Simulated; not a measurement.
Timings for AlNHO: r²SCAN, CCSD(T) and more

AlNHO has 4 atoms, and is taken here with a charge of −1 and with spin multiplicity 1. A run at the CCSD(T)/def2-TZVPPD level (142 basis functions) needed 12 s, on 2 threads of an Arm Neoverse V2. Every run below took under a minute.

Neighbour distances: Al–O 1.76 Å, Al–N 1.69 Å, O–H 0.96 Å. Single points, run with an electronic-structure code. Each one ran with 2 threads of an Arm Neoverse V2.

Method   Basis                        Energy (hartree)  Correlation energy (hartree)  HOMO–LUMO gap (eV)  Wall time  Notes
PBE0     def2-TZVPD (129 functions)   −372.78468        –                             2.62                1.3 s      also forces
CCSD(T)  def2-TZVPPD (142 functions)  −372.39801        −0.60456                      –                   12 s       7 frozen orbitals

No ratio is drawn from the two times, since the runs differ in settings. The highest filled level lies above zero in at least one run, where the extra charge is then held only by the finite basis.

Another geometry was used too. Neighbour distances: Al–O 1.73 Å, Al–N 1.65 Å, O–H 0.96 Å. Single point, computed with an electronic-structure code. Settings: def2-SVPD (75 functions); no search from other starts. r²SCAN-D4 took 0.78 s on 2 threads of an Arm Neoverse V2. Result: energy −372.71737 hartree.

The CCSD(T)/def2-TZVPPD run was launched with:
    dft run input.yaml --threads 2 --pin off --max-ram 4350MiB --events-out events.jsonl --progress --plain --runs-dir runs

Each time is the wall time of a single run on a shared host, where other jobs can slow it. The times of the program are those of a development build of December 2026. Unless noted, its times include a search for a lower state from other starts. Results belong to these settings; their convergence is not shown here.
